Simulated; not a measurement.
How long does CCSD(T) take for C4H4O2?

C4H4O2 (SMILES C=C1OCC1=O) has 10 atoms, and is taken here as neutral and with spin multiplicity 1. A run at the CCSD(T)/def2-TZVPP level (242 basis functions) took 79 s, on 4 threads of an Intel Xeon Platinum 8488C (Sapphire Rapids).

Neighbour distances: C–O 1.19 to 1.45 Å, C–C 1.32 to 1.53 Å, C–H 1.08 to 1.09 Å. Single points, computed with an electronic-structure code. Each one ran with 4 threads of an Intel Xeon Platinum 8488C (Sapphire Rapids).

Method        Basis                       Energy (hartree)  Correlation energy (hartree)  HOMO–LUMO gap (eV)  Dipole (D)  Wall time  Notes
LDA           def2-TZVPP (242 functions)  −302.84878        –                             3.12                –           0.85 s
BLYP-D4       def2-TZVPP (242 functions)  −305.27383        –                             3.19                –           1.2 s
B97M-V        def2-TZVPP (242 functions)  −305.29656        –                             3.69                –           4.1 s
r²SCAN-D4     def2-TZVPP (242 functions)  −305.17294        –                             3.54                1.38        2.5 s      also forces
CAM-B3LYP-D4  def2-TZVPP (242 functions)  −305.20643        –                             7.83                –           2.0 s
HSE06-D4      def2-TZVPP (242 functions)  −304.98025        –                             4.58                –           1.9 s
PBE0-D4       def2-TZVPP (242 functions)  −304.99569        –                             5.36                –           1.7 s
B2PLYP        def2-TZVPP (242 functions)  −305.10160        –                             –                   –           3.4 s      6 frozen orbitals
MP2           def2-QZVPP (462 functions)  −304.75311        −1.16081                      –                   –           16 s       6 frozen orbitals
RPA@PBE       def2-TZVPP (242 functions)  −305.20737        −1.69810                      –                   –           3.5 s      6 frozen orbitals
CCSD(T)       def2-TZVPP (242 functions)  −304.73546        −1.15632                      –                   –           79 s       6 frozen orbitals

With matching settings and hardware, B2PLYP/def2-TZVPP took about 2.7 times as long as BLYP-D4/def2-TZVPP, RPA@PBE/def2-TZVPP about 2.8 times and CCSD(T)/def2-TZVPP about 63 times. No ratio to BLYP-D4/def2-TZVPP is drawn for r²SCAN-D4/def2-TZVPP or MP2/def2-QZVPP, since the runs differ in settings.

The CCSD(T)/def2-TZVPP run was launched with:
    dft run in.yaml --threads 4 --pin off --events-out ev --progress --plain --max-ram 10444MiB

Each time is the wall time of a single run on a host shared with other jobs, which makes it rough. The program was a development build of December 2026, and later builds may differ in speed. Unless noted, its times include a search for a lower state from other starts. The results hold for the settings shown, and need not be converged.
